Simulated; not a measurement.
# MgSi7O15 at 3 levels of theory: results, times and hardware

The system is a supercell of composition MgSi7O15. A run at the HSE06 level (23 atoms, 1×1×1 shifted k mesh) took 8.3 s, on 8 threads of an Arm Neoverse V2, building on an earlier run. Every run below took under ten seconds.

Cell: 23 atoms, edges of 8.726, 8.726 and 7.186 Å, angles of 65.7°, 65.7° and 48.6°, 15.93 Å³ per atom. Single points with forces, run with an electronic-structure code. Settings: a 1×1×1 shifted k mesh; no spin polarisation. Each one ran with 8 threads of an Arm Neoverse V2.

| Method | Basis | Gap (eV) | Largest force (eV/Å) | Wall time | Notes |
| --- | --- | --- | --- | --- | --- |
| PBE | PAW (an earlier set), 550 eV | 4.76 | 0.009 | 1.9 s |  |
| r²SCAN | PAW (an earlier set), 500 eV | 5.40 | 0.667 | 2.8 s |  |
| HSE06 | PAW (an earlier set), 420 eV | 6.50 | 0.800 | 8.3 s | started from an earlier run; also populations and analysis of states |

No ratio to PBE is drawn for r²SCAN or HSE06, since the runs differ in settings.

The HSE06 run was launched with `dft run input.yaml --threads 8 --pin off --max-ram 19783MiB --backend cpu --events-out ev --progress --plain --runs-dir out`.

Times are wall-clock times, each measured once on a shared host, where other jobs can slow it. The times of the program are those of a development build of December 2026. Gaps lie between the cell's highest filled and lowest empty level on the k mesh. The 1×1×1 mesh is coarse, and a denser one would cost more. The results hold for the settings shown, and need not be converged.
